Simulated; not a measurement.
What HF and r²SCAN cost for C5H8SeSi

C5H8SeSi (SMILES C#CC1C[SiH2][Se]C1) has 15 atoms, and is taken here as neutral and with spin multiplicity 1. A run at the r²SCAN-D4/def2-SVP level (160 basis functions) needed 3.3 s, on 4 threads of an Arm Neoverse V1. Every run below took under ten seconds.

Neighbour distances include: Si–Se 2.28 Å, C–Se 1.98 Å, Si–C 1.91 Å, C–C 1.20 to 1.53 Å. Single points, computed with an electronic-structure code. Each one ran with 4 threads of an Arm Neoverse V1.

Method     Basis                     Energy (hartree)  Wall time  Notes
r²SCAN-D4  def2-SVP (160 functions)  −2885.67157       3.3 s      no search from other starts
HF         STO-3G (60 functions)     −2850.82900       0.58 s

No cost ratio is given, since the runs differ in settings.

The r²SCAN-D4/def2-SVP run was launched with:
    dft run input.yaml --threads 4 --pin off --max-ram 7830MiB --events-out events.jsonl --progress --plain --runs-dir runs

Times are wall-clock times, each measured once on a shared host, where other jobs can slow it. The program was a development build of December 2026, and later builds may differ in speed. Unless noted, its times include a search for a lower state from other starts. The results hold for the settings shown, and need not be converged.
